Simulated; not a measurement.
# The cost of calculations on Mo4O12

Mo4O12 has 16 atoms, and is taken here with a charge of +1 and with spin multiplicity 2. A run at the HSE06-D4/def2-TZVP level (532 basis functions) needed 12 s, on one NVIDIA H100 GPU and 2 threads of an AMD EPYC 7R13 (Zen 3), building on an earlier run. Every run below took under a minute.

Neighbour distances: Mo–Mo 3.70 Å, Mo–O 1.69 to 1.89 Å. Single points, computed with an electronic-structure code. Settings: def2-TZVP (532 functions); unrestricted; no search from other starts; density fitting; core potential. Each one ran with one NVIDIA H100 GPU and 2 threads of an AMD EPYC 7R13 (Zen 3).
- PBE-D4 (started from an earlier run): 7.0 s; energy −1175.63843 hartree
- HSE06-D4 (started from an earlier run): 12 s; energy −1175.18521 hartree
- PBE0-D4: 20 s; energy −1175.22008 hartree

No ratio to PBE-D4 is drawn for HSE06-D4 or PBE0-D4, because of different settings or a start from an earlier run.

The HSE06-D4 run was launched with `dft run in.yaml --threads 2 --pin off --events-out ev --progress --plain --max-ram 31744MiB --backend cuda --devices 0, --max-vram 18GiB`.

Each time is the wall time of a single run on a shared host, where other jobs can slow it. Other jobs may have used the GPU too. The program was a development build of December 2026, and later builds may differ in speed. Results belong to these settings; their convergence is not shown here.
